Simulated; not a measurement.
# Timings for CHFOSn: HF and r²SCAN

CHFOSn (SMILES O=[CH][Sn][F]) has 5 atoms, and is taken here as neutral and with spin multiplicity 1. A run at the r²SCAN-D4/def2-SVP level (73 basis functions) finished in 1.2 s, on 1 thread of an Intel Xeon Platinum 8375C (Ice Lake). Every run below took under ten seconds.

Neighbour distances: Sn–F 2.04 Å, Sn–C 2.37 Å, C–O 1.21 Å, C–H 1.13 Å. Single points, run with an electronic-structure code. Each one ran with 1 thread of an Intel Xeon Platinum 8375C (Ice Lake).

| Method | Basis | Energy (hartree) | HOMO–LUMO gap (eV) | Wall time | Notes |
| --- | --- | --- | --- | --- | --- |
| r²SCAN-D4 | def2-SVP (73 functions) | −427.86419 | 0.95 | 1.2 s | no search from other starts; core potential |
| HF | STO-3G (43 functions) | −6173.07268 | – | 0.64 s |  |

No cost ratio is given, since the runs differ in settings.

The r²SCAN-D4/def2-SVP run was launched with `dft run input.yaml --threads 1 --pin off --max-ram 2610MiB --events-out events.jsonl --progress --plain --runs-dir runs`.

Times are wall-clock times, each measured once on a shared host, where other jobs can slow it. The program was a development build of December 2026, and later builds may differ in speed. Unless noted, its times include a search for a lower state from other starts. The results hold for the settings shown, and need not be converged.
